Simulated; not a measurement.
# CClGeMg at 2 levels of theory: results, times and hardware

CClGeMg has 4 atoms, and is taken here as neutral and with spin multiplicity 2. A run at the r²SCAN-D4/def2-SVP level (82 basis functions) needed 3.3 s, on 2 threads of an Intel Xeon at 2.7 GHz. Every run below took under ten seconds.

Neighbour distances include: Ge–Cl 2.37 Å, Mg–Ge 3.13 Å, Ge–C 1.85 Å, Mg–Cl 2.42 Å. Single points, computed with an electronic-structure code. Settings: unrestricted. Each one ran with 2 threads of an Intel Xeon at 2.7 GHz.

| Method | Basis | Energy (hartree) | Wall time | Notes |
| --- | --- | --- | --- | --- |
| r²SCAN-D4 | def2-SVP (82 functions) | −2774.72141 | 3.3 s | no search from other starts |
| HF | STO-3G (41 functions) | −2740.77742 | 2.1 s |  |

No cost ratio is given, since the runs differ in settings. ⟨S²⟩ of the unrestricted determinant reaches 1.97, against 0.75 for a pure spin state.

The r²SCAN-D4/def2-SVP run was launched with `dft run input.yaml --threads 2 --pin off --max-ram 4350MiB --events-out events.jsonl --progress --plain --runs-dir runs`.

Times are wall-clock times, each measured once on a shared host, where other jobs can slow it. The program was a development build of December 2026, and later builds may differ in speed. Unless noted, its times include a search for a lower state from other starts. Results belong to these settings; their convergence is not shown here.
